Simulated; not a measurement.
# C7H21N3Sn: results and run times by method

C7H21N3Sn has 32 atoms, and is taken here with a charge of −1 and with spin multiplicity 2. A run at the PBE0-D4/def2-SVP level (271 basis functions) finished in 23 s, on 4 threads of an Arm Neoverse V2. Every run below took under a minute.

Neighbour distances include: Sn–N 2.04 to 2.06 Å, Sn–C 2.16 Å, C–N 1.45 to 1.46 Å, C–C 1.53 Å. Single points, computed with an electronic-structure code. Settings: def2-SVP (271 functions); unrestricted; no search from other starts; core potential. Each one ran with 4 threads of an Arm Neoverse V2.

| Method | Energy (hartree) | Wall time | Notes |
| --- | --- | --- | --- |
| LDA | −653.21790 | 6.5 s | started from an earlier run |
| PBE-D4 | −656.97613 | 14 s | started from an earlier run |
| PBE0-D4 | −657.04457 | 23 s |  |

No ratio to PBE-D4 is drawn for PBE0-D4, since the runs differ in settings. The highest filled level lies above zero in at least one run, where the extra charge is then held only by the finite basis.

The PBE0-D4 run was launched with `dft run in.yaml --threads 4 --pin off --events-out ev --progress --plain --max-ram 6963MiB`.

Times are wall-clock times, each measured once on a host shared with other jobs, which makes it rough. The program was a development build of December 2026, and later builds may differ in speed. The results hold for the settings shown, and need not be converged.
